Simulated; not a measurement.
CHNaO at 3 levels of theory: results, times and hardware

CHNaO has 4 atoms, and is taken here as neutral and with spin multiplicity 1. A run at the CCSD(T)/def2-TZVPP level (108 basis functions) took 14 s, on 1 thread of an Arm Neoverse V1. Every run below took under a minute.

Neighbour distances: Na–C 2.59 Å, C–O 1.14 Å, Na–H 1.93 Å. Single points, computed with an electronic-structure code. Hardware for each run: 1 thread of an Arm Neoverse V1.

Method   Basis                       Energy (hartree)  Correlation energy (hartree)  HOMO–LUMO gap (eV)  Dipole (D)  Wall time  Notes
PBE0     def2-TZVPD (121 functions)  −275.97822        –                             3.81                6.21        3.3 s      also forces
CCSD(T)  def2-TZVPP (108 functions)  −275.75424        −0.58460                      –                   –           14 s       3 frozen orbitals

No cost ratio is given, since the runs differ in settings.

Another geometry was used too. Neighbour distances: Na–C 2.48 Å, C–O 1.13 Å, Na–H 1.58 Å. Single point, computed with an electronic-structure code. Settings: def2-SVP (48 functions); no search from other starts. r²SCAN-D4 took 0.58 s on 1 thread of an Intel Xeon 6975P-C (Granite Rapids). Result: energy −275.90482 hartree, HOMO–LUMO gap 2.47 eV.

The CCSD(T)/def2-TZVPP run was launched with:
    dft run input.yaml --threads 1 --pin off --max-ram 2610MiB --events-out events.jsonl --progress --plain --runs-dir runs

Times are wall-clock times, each measured once on a host shared with other jobs, which makes it rough. The program was a development build of December 2026, and later builds may differ in speed. Unless noted, its times include a search for a lower state from other starts. The results hold for the settings shown, and need not be converged.
